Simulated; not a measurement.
# Timings for In14As14H34: PBE and PBE0

In14As14H34 has 62 atoms, and is taken here as neutral and with spin multiplicity 3, which need not be its ground state. A run at the PBE0-D4/def2-SVP level (982 basis functions) finished in 68 s, on one NVIDIA H100 GPU and 10 threads of an AMD EPYC 7R13 (Zen 3).

Neighbour distances: In–As 2.63 to 2.77 Å, In–H 1.74 to 1.75 Å, As–H 1.53 Å. Single points, computed with an electronic-structure code. Settings: def2-SVP (982 functions); unrestricted; no search from other starts; density fitting; core potential. Each one ran with one NVIDIA H100 GPU and 10 threads of an AMD EPYC 7R13 (Zen 3).

| Method | Energy (hartree) | Wall time | Notes |
| --- | --- | --- | --- |
| PBE-D4 | −33976.64731 | 21 s | started from an earlier run |
| PBE0-D4 | −33977.59986 | 68 s |  |

No ratio is drawn from the two times, since the runs differ in settings.

The PBE0-D4 run was launched with `dft run in.yaml --threads 10 --pin off --events-out ev --progress --plain --max-ram 110592MiB --backend cuda --devices 0, --max-vram 75GiB`.

Times are wall-clock times, each measured once on a shared host, where other jobs can slow it. The program was a development build of December 2026, and later builds may differ in speed. The results hold for the settings shown, and need not be converged.
